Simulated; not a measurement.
How long does CCSD(T) take for CuGaP2H5?

CuGaP2H5 (SMILES [PH2][Ga+][Cu-][PH3+]) has 9 atoms, and is taken here with a charge of +1 and with spin multiplicity 1. A run at the CCSD(T)/def2-SVP level (124 basis functions) took 32 s, on 2 threads of an Arm Neoverse V1. Every run below took under a minute.

Neighbour distances: Cu–Ga 2.22 Å, Ga–P 2.34 Å, Cu–P 2.22 Å, P–H 1.41 to 1.43 Å. Single points, run with an electronic-structure code. Each run used 2 threads of an Arm Neoverse V1.

Method   Basis                       Energy (hartree)  Correlation energy (hartree)  HOMO–LUMO gap (eV)  Wall time  Notes
PBE0     def2-TZVPD (233 functions)  −4250.16278       –                             4.38                15 s       also forces
MP2      def2-TZVPP (266 functions)  −4247.82013       −1.40738                      –                   13 s       24 frozen orbitals
CCSD(T)  def2-SVP (124 functions)    −4246.57817       −0.88108                      –                   32 s       24 frozen orbitals

No ratio to PBE0/def2-TZVPD is drawn for MP2/def2-TZVPP or CCSD(T)/def2-SVP, since the runs differ in settings.

Another geometry was used too. Neighbour distances: Cu–Ga 2.46 Å, Ga–P 2.36 Å, Cu–P 2.35 Å, P–H 1.38 to 1.42 Å. Single point, computed with an electronic-structure code. Settings: def2-SVP (124 functions); no search from other starts. r²SCAN-D4 took 3.6 s on 2 threads of an Arm Neoverse V1. Result: energy −4250.12168 hartree.

The CCSD(T)/def2-SVP run was launched with:
    dft run input.yaml --threads 2 --pin off --max-ram 4350MiB --events-out events.jsonl --progress --plain --runs-dir runs

Each time is the wall time of a single run on a host shared with other jobs, which makes it rough. The program was a development build of December 2026, and later builds may differ in speed. Unless noted, its times include a search for a lower state from other starts. The results hold for the settings shown, and need not be converged.
